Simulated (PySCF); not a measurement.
# Timings for C13H17NO: PBE, B3LYP and more

C13H17NO (SMILES CCN(CC)C(=O)C=Cc1ccccc1) has 32 atoms, and is taken here as neutral and with spin multiplicity 1. An NMR calculation at the B3LYP/pcSseg-1 level (340 basis functions) took 3.5 min in PySCF, on 1 thread of an AMD EPYC 9R14 (Zen 4). Every run below took under ten minutes.

Neighbour distances: C–O 1.22 Å, C–N 1.36 to 1.45 Å, C–C 1.34 to 1.53 Å, C–H 1.08 to 1.09 Å. NMR calculations, computed with PySCF 2.14.0 (with in-house routines). Settings: pcSseg-1 (340 functions); density fitting. Hardware for each run: 1 thread of an AMD EPYC 9R14 (Zen 4).

| Method | Mean C shielding (ppm) | Mean H shielding (ppm) | HOMO–LUMO gap (eV) | Wall time | Notes |
| --- | --- | --- | --- | --- | --- |
| PBE | 78.6 | 27.23 | 2.98 | 4.9 min |  |
| B3LYP | 75.7 | 27.44 | 4.61 | 3.5 min |  |
| PBE0 | 81.4 | 27.28 | 4.98 | 4.2 min | also fields on a grid |

No ratio to PBE is drawn for B3LYP or PBE0, because of different settings or possibly different loads on the hosts. A busy host probably lengthened the runs of PBE, B3LYP and PBE0.

Times are wall-clock times, each measured once on a host shared with other jobs, which makes it rough. The results hold for the settings shown, and need not be converged.
